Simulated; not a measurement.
# How long does r²SCAN take for Co5Si22?

The system is an interface cell of composition Co5Si22. A run at the r²SCAN level (27 atoms, 12×12×1 k mesh) needed 52 s, on 4 threads of an Intel Xeon 6975P-C (Granite Rapids). Every run below took under a minute.

Cell: 27 atoms, edges of 3.840, 3.840 and 34.238 Å, angles of 90°, 90° and 120°. Single points, run with an electronic-structure code. Settings: a 12×12×1 k mesh; no spin polarisation. Each run used 4 threads of an Intel Xeon 6975P-C (Granite Rapids).
- LDA (plane waves to 420 eV with PAW): 15 s; no gap
- PBE (plane waves to 420 eV with PAW): 13 s; no gap
- r²SCAN (plane waves to 500 eV with PAW; also fields on a grid): 52 s; no gap

No ratio to PBE is drawn for r²SCAN, since the runs differ in settings.

The r²SCAN run was launched with `dft run input.yaml --threads 4 --pin off --max-ram 11776MiB --backend cpu --events-out ev --progress --plain --runs-dir out`.

Each time is the wall time of a single run on a host shared with other jobs, which makes it rough. The times of the program are those of a development build of December 2026. The results hold for the settings shown, and need not be converged.
